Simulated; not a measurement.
# How long does r²SCAN take for CH3FSn?

CH3FSn has 6 atoms, and is taken here as neutral and with spin multiplicity 1. A run at the r²SCAN-D4/def2-SVP level (69 basis functions) needed 3.9 s, on 1 thread of an AMD EPYC (Zen 3). Every run below took under ten seconds.

Neighbour distances: Sn–C 2.03 Å, F–H 0.95 Å, C–H 1.09 Å. No bond of normal length joins CH2Sn and HF, which come within 1.79 Å. Single points, run with an electronic-structure code. Each one ran with 1 thread of an AMD EPYC (Zen 3).

| Method | Basis | Energy (hartree) | Wall time | Notes |
| --- | --- | --- | --- | --- |
| r²SCAN-D4 | def2-SVP (69 functions) | −353.88489 | 3.9 s | no search from other starts; core potential |
| HF | STO-3G (40 functions) | −6100.30130 | 1.4 s |  |

No ratio is drawn from the two times, since the runs differ in settings.

The r²SCAN-D4/def2-SVP run was launched with `dft run input.yaml --threads 1 --pin off --max-ram 2610MiB --events-out events.jsonl --progress --plain --runs-dir runs`.

Times are wall-clock times, each measured once on a shared host, where other jobs can slow it. The times of the program are those of a development build of December 2026. Unless noted, its times include a search for a lower state from other starts. Results belong to these settings; their convergence is not shown here.
